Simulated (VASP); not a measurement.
The cost of calculations on Ti4Bi2Te

The system is a crystal of composition Ti4Bi2Te. A run at the r²SCAN level (7 atoms, 6×6×6 k mesh) finished in 15 min in VASP, with 1 MPI rank on an AMD EPYC (Zen 5).

Cell: 7 atoms, space group P6/mmm, edges of 5.746, 5.746 and 5.150 Å, angles of 90°, 90° and 120°, 21.04 Å³ per atom. Single points with forces and stress, run with VASP 6.6.1. Settings: a 6×6×6 k mesh; no spin polarisation.

Method  Basis                          Gap (eV)  Pressure (GPa)  Wall time  Hardware                                         Notes
PBE     PAW (Bi_d, Te, Ti_sv), 520 eV  none      0.0             13 min     1 MPI rank, Intel Xeon 6975P-C (Granite Rapids)
r²SCAN  PAW (Bi_d, Te, Ti_sv), 550 eV  none      −1.2            15 min     1 MPI rank, AMD EPYC (Zen 5)                     also fields on a grid

No cost ratio is given, since the runs differ in hardware and settings. The time of r²SCAN includes a first step with PBE, which took 3.6 min.

Each step of the r²SCAN run was launched with:
    mpirun -np 1 vasp_std > vasp.out

Each time is the wall time of a single run on a shared host, where other jobs can slow it. The results hold for the settings shown, and need not be converged.
